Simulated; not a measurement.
# Timings for Mg3O2: PBE, PBE0 and more

Mg3O2 has 5 atoms, and is taken here with a charge of +1 and with spin multiplicity 2. A run at the PBE0-D4/def2-TZVP level (158 basis functions) finished in 2.5 s, on 4 threads of an Arm Neoverse V2, building on an earlier run. Every run below took under ten seconds.

Neighbour distances: Mg–Mg 2.59 to 2.88 Å, Mg–O 1.87 to 2.07 Å. Single points, computed with an electronic-structure code. Settings: def2-TZVP (158 functions); unrestricted; no search from other starts; started from an earlier run. Each run used 4 threads of an Arm Neoverse V2.
- PBE-D4: 1.9 s; energy −750.11172 hartree
- r²SCAN-D4: 3.9 s; energy −750.48643 hartree
- PBE0-D4: 2.5 s; energy −750.14831 hartree

No ratio to PBE-D4 is drawn for r²SCAN-D4 or PBE0-D4, because of a start from an earlier run.

The PBE0-D4 run was launched with `dft run in.yaml --threads 4 --pin off --events-out ev --progress --plain --max-ram 3916MiB`.

Times are wall-clock times, each measured once on a shared host, where other jobs can slow it. The times of the program are those of a development build of December 2026. Results belong to these settings; their convergence is not shown here.
